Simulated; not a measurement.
# The cost of calculations on GeSi52

The system is a supercell of composition GeSi52. A run at the HSE06 level (53 atoms, 1×1×1 shifted k mesh) needed 3.1 min, on 8 threads of an Arm Neoverse V2, building on an earlier run. Every run below took under five minutes.

Cell: 53 atoms, edges of 11.603 Å, angles of 60°, 20.84 Å³ per atom. Single points with forces, computed with an electronic-structure code. Settings: no spin polarisation. Each one ran with 8 threads of an Arm Neoverse V2.
- PBE (plane waves to 420 eV with PAW (an earlier set); 2×2×2 shifted mesh; started from an earlier run; also populations and analysis of states): 13 s; gap 0.20 eV, largest force 0.032 eV/Å
- r²SCAN (plane waves to 500 eV with PAW (an earlier set); 2×2×2 shifted mesh): 32 s; gap 0.20 eV, largest force 0.227 eV/Å
- HSE06 (plane waves to 420 eV with PAW (an earlier set); 1×1×1 shifted mesh; started from an earlier run; also populations and analysis of states): 3.1 min; largest force 0.768 eV/Å

No ratio to PBE is drawn for r²SCAN or HSE06, since the runs differ in settings. At one k point in this cell, the results of HSE06 may be off.

The HSE06 run was launched with `dft run input.yaml --threads 8 --pin off --max-ram 18841MiB --backend cpu --events-out ev --progress --plain --runs-dir out`.

Times are wall-clock times, each measured once on a shared host, where other jobs can slow it. The times of the program are those of a development build of December 2026. Gaps lie between the cell's highest filled and lowest empty level on the k mesh. Results belong to these settings; their convergence is not shown here.
